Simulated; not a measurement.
Timings for Si50H52: PBE, PBE0 and more

Si50H52 has 102 atoms, and is taken here as neutral and with spin multiplicity 1. A run at the PBE0-D4/def2-SVP level (1160 basis functions) finished in 32 s, on one NVIDIA H100 GPU and 11 threads of an AMD EPYC 7R13 (Zen 3), building on an earlier run. Every run below took under a minute.

Neighbour distances: Si–Si 2.35 to 2.36 Å, Si–H 1.51 Å. Single points, run with an electronic-structure code. Settings: no search from other starts; density fitting. Hardware for each run: one NVIDIA H100 GPU and 11 threads of an AMD EPYC 7R13 (Zen 3).

Method     Basis                      Energy (hartree)  HOMO–LUMO gap (eV)  Dipole (D)  Wall time  Notes
PBE-D4     def2-SVP (1160 functions)  −14495.19615      3.20                0.07        15 s       started from an earlier run; also forces
r²SCAN-D4  def2-SVP (1160 functions)  −14501.22833      3.49                –           14 s       started from an earlier run
HF         STO-3G (502 functions)     −14312.12818      13.07               –           5.5 s
PBE0-D4    def2-SVP (1160 functions)  −14496.65898      4.69                0.10        32 s       started from an earlier run; also forces

No ratio to PBE-D4/def2-SVP is drawn for r²SCAN-D4/def2-SVP or PBE0-D4/def2-SVP, because of different settings or a start from an earlier run.

The PBE0-D4/def2-SVP run was launched with:
    dft run in.yaml --threads 11 --pin off --events-out ev --progress --plain --max-ram 174080MiB --backend cuda --devices 0, --max-vram 75GiB

Each time is the wall time of a single run on a shared host, where other jobs can slow it. The times of the program are those of a development build of December 2026. The results hold for the settings shown, and need not be converged.
